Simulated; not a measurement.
Ti2O: results and run times by method

The system is a crystal of composition Ti2O. A run at the r²SCAN level (9 atoms, 6×6×6 k mesh) took 33 s, on 1 thread of an Arm Neoverse V2. Every run below took under five minutes.

Cell: 9 atoms, space group P-31m, edges of 5.154, 5.154 and 4.793 Å, angles of 90°, 90° and 120°, 12.25 Å³ per atom. Single points with forces and stress, computed with an electronic-structure code. Settings: a 6×6×6 k mesh; no spin polarisation. Each run used 1 thread of an Arm Neoverse V2.

Method  Basis        Gap (eV)  Pressure (GPa)  Largest force (eV/Å)  Wall time  Notes
PBE     PAW, 420 eV  none      0.0             0.008                 2.4 min    also bands on a path, DOS, Bader charges, populations and fields on a grid
r²SCAN  PAW, 500 eV  none      −2.9            0.061                 33 s

No ratio is drawn from the two times, since the runs differ in settings.

The r²SCAN run was launched with:
    dft run input.yaml --threads 1 --pin off --max-ram 2560MiB --backend cpu --events-out ev --progress --plain --runs-dir out

Times are wall-clock times, each measured once on a host shared with other jobs, which makes it rough. The times of the program are those of a development build of December 2026. The results hold for the settings shown, and need not be converged.
